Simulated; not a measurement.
# The cost of calculations on LuNi4Sn

The system is a crystal of composition LuNi4Sn. A relaxation of cell and atoms at the r²SCAN level (6 atoms, 8×8×8 k mesh) took 80 s, on 8 threads of an AMD EPYC 7R43 (Zen 3). Every run below took under five minutes.

Starting cell: 6 atoms, space group F-43m, edges of 4.953 Å, angles of 60°, 14.32 Å³ per atom. Relaxations of cell and atoms, computed with an electronic-structure code. Further output: fields on a grid. Settings: an 8×8×8 k mesh.

| Method | Basis | Relaxed volume (Å³/atom) | Gap (eV) | Wall time | Hardware | Notes |
| --- | --- | --- | --- | --- | --- | --- |
| PBE | PAW, 420 eV | 14.35 | none | 18 s | 8 threads, Arm Neoverse V2 | no spin polarisation |
| PBEsol | PAW, 420 eV | 13.67 | none | 17 s | 8 threads, Arm Neoverse V2 | no spin polarisation |
| r²SCAN | PAW, 500 eV | 13.85 | none | 80 s | 8 threads, AMD EPYC 7R43 (Zen 3) | spin-polarised; also populations |

No ratio to PBE is drawn for r²SCAN, since the runs differ in hardware and settings.

The r²SCAN run was launched with `dft run input.yaml --threads 8 --pin off --max-ram 14336MiB --backend cpu --events-out ev --progress --plain --runs-dir out`.

Times are wall-clock times, each measured once on a host shared with other jobs, which makes it rough. The program was a development build of December 2026, and later builds may differ in speed. Some runs may not have reached the lowest state. The results hold for the settings shown, and need not be converged.
